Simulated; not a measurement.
# How long does CCSD(T) take for C4H12OZn?

C4H12OZn has 18 atoms, and is taken here as neutral and with spin multiplicity 1. A run at the CCSD(T)/def2-TZVP level (261 basis functions) needed 78 s, on 8 threads of an AMD EPYC 9R45 (Zen 5). Every run below took under five minutes.

Neighbour distances: Zn–O 2.28 Å, Zn–C 1.97 Å, C–O 1.40 Å, C–H 1.10 to 1.11 Å. Single points, computed with an electronic-structure code. Each one ran with 8 threads of an AMD EPYC 9R45 (Zen 5).

| Method | Basis | Energy (hartree) | Dipole (D) | Wall time | Notes |
| --- | --- | --- | --- | --- | --- |
| LDA | def2-TZVPP | −2009.36674 | 3.16 | 1.0 s | also forces |
| PBE-D4 | def2-TZVPP | −2013.76427 | 3.16 | 1.3 s | also forces |
| B97M-V | def2-TZVPP | −2013.95869 | 3.20 | 4.0 s | also forces |
| r²SCAN-D4 | def2-TZVPP | −2014.18461 | 3.26 | 2.0 s | also forces |
| B3LYP-D4 | def2-TZVPP | −2014.42197 | 3.32 | 2.7 s | also forces |
| PBE0-D4 | def2-TZVPP | −2013.81193 | 3.30 | 2.5 s | also forces |
| ωB97M-V | def2-TZVPP | −2014.10792 | 3.36 | 4.8 s | also forces |
| B2PLYP | def2-TZVPP | −2013.84673 | – | 3.0 s |  |
| MP2 | def2-TZVPP | −2012.66795 | – | 2.5 s |  |
| CCSD(T) | def2-TZVP (261 functions) | −2012.61854 | – | 78 s |  |

On like hardware and at like settings, r²SCAN-D4/def2-TZVPP took about 1.5 times as long as PBE-D4/def2-TZVPP, and ωB97M-V/def2-TZVPP about 3.6 times. No ratio to PBE-D4/def2-TZVPP is drawn for B2PLYP/def2-TZVPP, MP2/def2-TZVPP or CCSD(T)/def2-TZVP, since the runs differ in settings.

The CCSD(T)/def2-TZVP run was launched with `dft run input.yaml --threads 8 --pin off --max-ram 18432MiB --backend cpu --events-out ev --progress --plain --runs-dir out`.

Times are wall-clock times, each measured once on a host shared with other jobs, which makes it rough. The program was a development build of December 2026, and later builds may differ in speed. Unless noted, its times include a search for a lower state from other starts. The results hold for the settings shown, and need not be converged.
